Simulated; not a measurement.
# What PBEsol and r²SCAN cost for YAg3Cl6

The system is a crystal of composition YAg3Cl6. A relaxation of cell and atoms at the r²SCAN+rVV10 level (10 atoms, 4×4×4 k mesh) finished in 82 s, on 4 threads of an Arm Neoverse V1.

Starting cell: 10 atoms, space group R-3, edges of 7.197 Å, angles of 56.3°, 24.10 Å³ per atom. Relaxation of cell and atoms, computed with an electronic-structure code. Settings: plane waves to 500 eV with PAW; a 4×4×4 k mesh; no spin polarisation. r²SCAN+rVV10 took 82 s on 4 threads of an Arm Neoverse V1. Result: relaxed volume 24.61 Å³/atom, gap 3.41 eV.

Starting cell: 10 atoms, space group R-3, edges of 7.325 Å, angles of 56.1°, 25.25 Å³ per atom. Relaxation of cell and atoms, run with an electronic-structure code. Settings: plane waves to 420 eV with PAW; a 4×4×4 k mesh; no spin polarisation. PBEsol took 22 s on 4 threads of an Arm Neoverse V1. Result: relaxed volume 24.10 Å³/atom, gap 2.80 eV.

The r²SCAN+rVV10 run was launched with `dft run input.yaml --threads 4 --pin off --max-ram 4608MiB --backend cpu --events-out ev --progress --plain --runs-dir out`.

Times are wall-clock times, each measured once on a shared host, where other jobs can slow it. The times of the program are those of a development build of December 2026. Gaps are read on the k mesh, which can miss the band edges. Results belong to these settings; their convergence is not shown here.
